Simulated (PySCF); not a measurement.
# The cost of calculations on CH5SSi

CH5SSi (SMILES [CH2]S[SiH3]) has 8 atoms, and is taken here as neutral and with spin multiplicity 2. A run at the M06-2X/def2-TZVP level (135 basis functions) took 9.6 s in PySCF, on 1 thread of an Intel Xeon 6975P-C (Granite Rapids). Every run below took under ten seconds.

Neighbour distances: Si–S 2.15 Å, C–S 1.73 Å, Si–H 1.49 Å, C–H 1.09 Å. Single points, computed with PySCF 2.14.0 (with in-house routines). Settings: def2-TZVP (135 functions); unrestricted; density fitting. Each one ran with 1 thread of an Intel Xeon 6975P-C (Granite Rapids).

| Method | Energy (hartree) | Dipole (D) | Wall time |
| --- | --- | --- | --- |
| M06-L | −728.77963 | 0.84 | 8.6 s |
| M06-2X | −728.72035 | 1.00 | 9.6 s |

No ratio is drawn from the two times, since the runs differ in settings.

Times are wall-clock times, each measured once on a host shared with other jobs, which makes it rough. The results hold for the settings shown, and need not be converged.
